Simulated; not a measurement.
# Nb5: results and run times by method

Nb5 has 5 atoms, and is taken here with a charge of −1 and with spin multiplicity 1. A run at the CCSD(T)/def2-SVPD level (170 basis functions) took 6.6 min, on 4 threads of an Arm Neoverse V2, building on an earlier run. Every run below took under ten minutes.

Neighbour distances: Nb–Nb 2.48 to 3.80 Å. Single points, computed with an electronic-structure code. Settings: no search from other starts; core potential; started from an earlier run. Each one ran with 4 threads of an Arm Neoverse V2.

| Method | Basis | Energy (hartree) | Correlation energy (hartree) | HOMO–LUMO gap (eV) | Wall time | Notes |
| --- | --- | --- | --- | --- | --- | --- |
| PBE-D4 | def2-TZVPD (200 functions) | −284.99932 | – | 0.52 | 5.0 s | also forces |
| r²SCAN-D4 | def2-TZVPD (200 functions) | −284.95313 | – | 0.64 | 9.5 s |  |
| HF | def2-TZVPD (200 functions) | −281.36089 | – | 4.10 | 14 s |  |
| PBE0-D4 | def2-TZVPD (200 functions) | −284.71901 | – | 1.64 | 6.0 s |  |
| ωB97M-V | def2-TZVPD (200 functions) | −284.19975 | – | 4.18 | 99 s |  |
| MP2 | def2-TZVPD (200 functions) | −284.04523 | −2.68431 | – | 33 s | no frozen orbitals |
| RPA@PBE | def2-TZVPD (200 functions) | −284.23712 | −2.97994 | – | 11 s | no frozen orbitals |
| CCSD(T) | def2-SVPD (170 functions) | −283.29028 | −2.01023 | – | 6.6 min | no frozen orbitals |

No ratio to PBE-D4/def2-TZVPD is drawn for the higher levels, since the runs differ in settings. The highest filled level lies above zero in at least one run, where the extra charge is then held only by the finite basis. The T1 diagnostic reaches 0.069, so coupled cluster is less dependable here than usual.

The CCSD(T)/def2-SVPD run was launched with `dft run in.yaml --threads 4 --pin off --events-out ev --progress --plain --max-ram 4787MiB`.

Times are wall-clock times, each measured once on a shared host, where other jobs can slow it. The times of the program are those of a development build of December 2026. The results hold for the settings shown, and need not be converged.
